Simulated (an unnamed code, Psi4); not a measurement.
# BNH2Cl2: results and run times by method

BNH2Cl2 (SMILES NB(Cl)Cl) has 6 atoms, and is taken here as neutral and with spin multiplicity 3, which need not be its ground state. A run at the MP3/def2-SVPD level (110 basis functions) needed 18 s in Psi4, on 1 thread of an AMD EPYC 9R45 (Zen 5). Every run below took under five minutes.

Neighbour distances: B–Cl 1.76 Å, B–N 1.38 Å, N–H 1.01 Å. Single points, computed with Psi4 1.11. Settings: def2-SVPD (110 functions); unrestricted.

| Method | Energy (hartree) | Correlation energy (hartree) | Dipole (D) | Wall time | Hardware | Notes |
| --- | --- | --- | --- | --- | --- | --- |
| M06-L | −1000.77964 | – | 4.87 | 59 s | 1 thread, Intel Xeon 6975P-C (Granite Rapids) |  |
| r²SCAN | −1000.68661 | – | 5.02 | 70 s | 1 thread, Intel Xeon 6975P-C (Granite Rapids) |  |
| HF | −998.81381 | – | 0.49 | 15 s | 1 thread, Intel Xeon Platinum 8259CL (Cascade Lake) | also forces |
| B3LYP | −1000.81635 | – | 4.92 | 32 s | 1 thread, Intel Xeon 6975P-C (Granite Rapids) | also forces |
| BHLYP | −1000.69479 | – | 0.53 | 27 s | 1 thread, Intel Xeon 6975P-C (Granite Rapids) |  |
| PBE0 | −1000.38728 | – | 5.30 | 28 s | 1 thread, Intel Xeon 6975P-C (Granite Rapids) |  |
| DSD-PBEP86 | −999.89407 | – | – | 32 s | 1 thread, AMD EPYC 9R45 (Zen 5) | 12 frozen orbitals; density fitting for correlation |
| MP2 | −999.37178 | −0.55797 | – | 14 s | 1 thread, Intel Xeon Platinum 8259CL (Cascade Lake) | 12 frozen orbitals |
| MP3 | −999.40681 | −0.59300 | – | 18 s | 1 thread, AMD EPYC 9R45 (Zen 5) | 12 frozen orbitals |

With matching settings and hardware, BHLYP took about 0.46 times as long as M06-L. A ratio under one can come from fewer iterations or a quieter host. No ratio to M06-L is drawn for the other higher levels, since the runs differ in hardware or settings.

Another geometry was used too. Neighbour distances: B–Cl 1.77 Å, B–N 1.39 Å, N–H 1.01 Å. Single points, computed with the unnamed code. Settings: unrestricted. Hardware for each run: 4 threads of an Arm Neoverse V2.

| Method | Basis | Energy (hartree) | Notes |
| --- | --- | --- | --- |
| PBE-D4 | def2-TZVP (148 functions) | −1000.70580 | no search from other starts; started from an earlier run |
| r²SCAN-D4 | def2-TZVP (148 functions) | −1001.07519 | no search from other starts; started from an earlier run |
| PBE0-D4 | def2-TZVP (148 functions) | −1000.77788 | no search from other starts |
| B2GP-PLYP | STO-3G (30 functions) | −989.43956 | 12 frozen orbitals |

No ratio to PBE-D4/def2-TZVP is drawn for r²SCAN-D4/def2-TZVP, PBE0-D4/def2-TZVP or B2GP-PLYP/STO-3G, because of different settings or a start from an earlier run.

The MP3/def2-SVPD run was launched with `psi4 --qcschema job.json -n 1 --memory 1600MB`.

Each time is the wall time of a single run on a host shared with other jobs, which makes it rough. The unnamed code was a development build of December 2026. Results belong to these settings; their convergence is not shown here.
